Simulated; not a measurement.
# What LDA and CCSD(T) cost for CH6InNSi

CH6InNSi has 10 atoms, and is taken here as neutral and with spin multiplicity 1. A run at the CCSD(T)/def2-TZVPP level (238 basis functions) needed 2.4 min, on 4 threads of an Arm Neoverse V1. Every run below took under five minutes.

Neighbour distances include: In–N 2.10 Å, Si–C 1.88 Å, C–N 1.45 Å, Si–H 1.49 to 1.50 Å. Single points, run with an electronic-structure code. Settings: core potential. Each one ran with 4 threads of an Arm Neoverse V1.

| Method | Basis | Energy (hartree) | Correlation energy (hartree) | HOMO–LUMO gap (eV) | Dipole (D) | Wall time | Notes |
| --- | --- | --- | --- | --- | --- | --- | --- |
| LDA | def2-TZVPP (238 functions) | −573.82116 | – | 2.80 | – | 1.4 s |  |
| BLYP-D4 | def2-TZVPP (238 functions) | −576.08164 | – | 2.81 | – | 2.5 s |  |
| B97M-V | def2-TZVPP (238 functions) | −576.06230 | – | 3.14 | – | 11 s |  |
| r²SCAN-D4 | def2-TZVPP (238 functions) | −576.13153 | – | 3.29 | 0.92 | 5.5 s | also forces |
| CAM-B3LYP-D4 | def2-TZVPP (238 functions) | −576.08779 | – | 6.85 | – | 3.7 s |  |
| HSE06-D4 | def2-TZVPP (238 functions) | −575.89921 | – | 3.95 | – | 3.4 s |  |
| PBE0-D4 | def2-TZVPP (238 functions) | −575.91311 | – | 4.70 | – | 3.2 s |  |
| PBE-QIDH | def2-TZVPP (238 functions) | −575.59880 | – | – | – | 6.5 s | 11 frozen orbitals |
| MP2 | def2-QZVPP (446 functions) | −575.03155 | −1.01773 | – | – | 22 s | 11 frozen orbitals |
| RPA@PBE | def2-TZVPP (238 functions) | −575.21274 | −1.27302 | – | – | 7.0 s | 11 frozen orbitals |
| CCSD(T) | def2-TZVPP (238 functions) | −574.85225 | −0.85350 | – | – | 2.4 min | 11 frozen orbitals |

At the same numerical settings on the same kind of machine, PBE-QIDH/def2-TZVPP took about 4.5 times as long as LDA/def2-TZVPP, RPA@PBE/def2-TZVPP about 4.8 times and CCSD(T)/def2-TZVPP about 100 times. No ratio to LDA/def2-TZVPP is drawn for r²SCAN-D4/def2-TZVPP or MP2/def2-QZVPP, since the runs differ in settings.

The CCSD(T)/def2-TZVPP run was launched with `dft run in.yaml --threads 4 --pin off --events-out ev --progress --plain --max-ram 10444MiB`.

Each time is the wall time of a single run on a host shared with other jobs, which makes it rough. The times of the program are those of a development build of December 2026. Unless noted, its times include a search for a lower state from other starts. The results hold for the settings shown, and need not be converged.
